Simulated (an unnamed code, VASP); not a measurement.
# How long does r²SCAN take for MgIn2N2?

The system is a crystal of composition MgIn2N2. A relaxation of cell and atoms at the r²SCAN+rVV10 level (10 atoms, 6×6×6 k mesh) finished in 35 s in the unnamed code, on 4 threads of an Intel Xeon 6975P-C (Granite Rapids).

Starting cell: 10 atoms, space group I4_1/amd, edges of 6.341 Å, angles of 123.1°, 123.1° and 84.7°, 17.10 Å³ per atom. Relaxation of cell and atoms, computed with the unnamed code. Settings: plane waves to 500 eV with PAW; a 6×6×6 k mesh; no spin polarisation. r²SCAN+rVV10 took 35 s on 4 threads of an Intel Xeon 6975P-C (Granite Rapids). Result: relaxed volume 17.04 Å³/atom, gap 0.17 eV.

The cell is the same as at the start above. Single point with forces, stress and fields on a grid, computed with VASP 6.6.1. Settings: plane waves to 600 eV with PAW (In_d, Mg, N); a 6×6×6 k mesh; no spin polarisation; PBEsol. Result: no gap, pressure 0.0 GPa, largest force 0.036 eV/Å.

The r²SCAN+rVV10 run was launched with `dft run input.yaml --threads 4 --pin off --max-ram 4608MiB --backend cpu --events-out ev --progress --plain --runs-dir out`.

Times are wall-clock times, each measured once on a shared host, where other jobs can slow it. The unnamed code was a development build of December 2026, and later builds may differ in speed. Gaps are read on the k mesh, which can miss the band edges. Results belong to these settings; their convergence is not shown here.
